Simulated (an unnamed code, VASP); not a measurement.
# Timings for LiTaF6: PBE and r²SCAN

The system is a crystal of composition LiTaF6. A run at the r²SCAN level (8 atoms, 4×4×4 k mesh) needed 6.2 min in VASP, with 1 MPI rank on an Intel Xeon Platinum 8559C (Emerald Rapids).

Cell: 8 atoms, space group R-3, edges of 5.421 Å, angles of 56.9°, 13.09 Å³ per atom. Single points with forces and stress, computed with VASP 6.6.1. Settings: no spin polarisation.
- PBE (plane waves to 520 eV with PAW (F, Li_sv, Ta_pv); 6×6×6 mesh): 85 s with 1 MPI rank on an Intel Xeon 6975P-C (Granite Rapids); gap 6.43 eV, largest force 0.262 eV/Å
- r²SCAN (plane waves to 830 eV with PAW (F, Li_sv, Ta_pv); 4×4×4 mesh): 6.2 min with 1 MPI rank on an Intel Xeon Platinum 8559C (Emerald Rapids); gap 6.99 eV, pressure 0.2 GPa, largest force 0.009 eV/Å

No ratio is drawn from the two times, since the runs differ in hardware and settings. The time of r²SCAN includes a first step with PBE, which took 80 s.

Starting cell: 8 atoms, space group R-3, edges of 5.566 Å, angles of 59.9°, 15.19 Å³ per atom. Relaxation of cell and atoms, computed with the unnamed code. Settings: plane waves to 500 eV with PAW; a 6×6×6 k mesh; no spin polarisation; r²SCAN+rVV10. Result: relaxed volume 12.34 Å³/atom, gap 7.11 eV.

Each step of the r²SCAN run was launched with `mpirun -np 1 vasp_std > vasp.out`.

Each time is the wall time of a single run on a shared host, where other jobs can slow it. The unnamed code was a development build of December 2026. Gaps are read on the k mesh, which can miss the band edges. The results hold for the settings shown, and need not be converged.
